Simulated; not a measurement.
# C5H5BrN2: results and run times by method

C5H5BrN2 (SMILES C=Cn1cc(Br)cn1) has 13 atoms, and is taken here as neutral and with spin multiplicity 1. A run at the r²SCAN-D4/def2-SVP level (155 basis functions) finished in 8.7 s, on 2 threads of an AMD EPYC (Zen 3).

Neighbour distances include: C–Br 1.88 Å, N–N 1.34 Å, C–N 1.31 to 1.39 Å, C–C 1.32 to 1.41 Å. Single points, computed with an electronic-structure code. Each one ran with 2 threads of an AMD EPYC (Zen 3).
- r²SCAN-D4 (def2-SVP, 155 functions; no search from other starts): 8.7 s; energy −2876.43721 hartree, HOMO–LUMO gap 4.24 eV
- HF (STO-3G, 58 functions): 1.3 s; energy −2842.00770 hartree

No ratio is drawn from the two times, since the runs differ in settings.

The r²SCAN-D4/def2-SVP run was launched with `dft run input.yaml --threads 2 --pin off --max-ram 5220MiB --events-out events.jsonl --progress --plain --runs-dir runs`.

Each time is the wall time of a single run on a shared host, where other jobs can slow it. The program was a development build of December 2026, and later builds may differ in speed. Unless noted, its times include a search for a lower state from other starts. The results hold for the settings shown, and need not be converged.
